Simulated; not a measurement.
ZrH3: results and run times by method

The system is a crystal of composition ZrH3. A run at the r²SCAN level (8 atoms, 8×8×8 k mesh) took 18 s, on 1 thread of an Intel Xeon at 2.5 GHz (Skylake/Cascade Lake). Every run below took under five minutes.

Cell: 8 atoms, space group Pm-3n, edges of 3.855 Å, angles of 90°, 7.16 Å³ per atom. Single points with forces and stress, run with an electronic-structure code. Settings: an 8×8×8 k mesh; no spin polarisation. Hardware for each run: 1 thread of an Intel Xeon at 2.5 GHz (Skylake/Cascade Lake).

Method  Basis        Gap (eV)  Pressure (GPa)  Wall time  Notes
PBE     PAW, 420 eV  none      0.0             2.2 min    also bands on a path, DOS, Bader charges, populations and fields on a grid
r²SCAN  PAW, 500 eV  none      −0.6            18 s

No ratio is drawn from the two times, since the runs differ in settings.

The r²SCAN run was launched with:
    dft run input.yaml --threads 1 --pin off --max-ram 2560MiB --backend cpu --events-out ev --progress --plain --runs-dir out

Each time is the wall time of a single run on a host shared with other jobs, which makes it rough. The times of the program are those of a development build of December 2026. The results hold for the settings shown, and need not be converged.
